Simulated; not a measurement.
The cost of calculations on C4H3FN2O2

C4H3FN2O2 (SMILES O=C(O)c1cc(F)[nH]n1) has 12 atoms, and is taken here as neutral and with spin multiplicity 1. A run at the CCSD(T)/def2-SVP level (141 basis functions) took 47 s, on 4 threads of an Arm Neoverse V1. Every run below took under a minute.

Neighbour distances include: C–F 1.33 Å, C–O 1.22 to 1.35 Å, N–N 1.34 Å, C–N 1.35 to 1.37 Å. Single points, computed with an electronic-structure code. Hardware for each run: 4 threads of an Arm Neoverse V1.

Method   Basis                       Energy (hartree)  Correlation energy (hartree)  Wall time  Notes
MP2      def2-TZVPP (321 functions)  −513.19389        −1.73307                      10 s       9 frozen orbitals
CCSD(T)  def2-SVP (141 functions)    −512.31449        −1.45882                      47 s       9 frozen orbitals

No cost ratio is given, since the runs differ in settings.

Another geometry was used too. Neighbour distances include: C–F 1.33 Å, C–O 1.21 to 1.33 Å, N–N 1.32 Å, C–N 1.33 to 1.35 Å. Single point, run with an electronic-structure code. Settings: def2-SVP (141 functions); no search from other starts. r²SCAN-D4 took 2.2 s on 4 threads of an Arm Neoverse V1. Result: energy −513.37515 hartree.

The CCSD(T)/def2-SVP run was launched with:
    dft run input.yaml --threads 4 --pin off --max-ram 7830MiB --events-out events.jsonl --progress --plain --runs-dir runs

Each time is the wall time of a single run on a shared host, where other jobs can slow it. The program was a development build of December 2026, and later builds may differ in speed. Unless noted, its times include a search for a lower state from other starts. The results hold for the settings shown, and need not be converged.
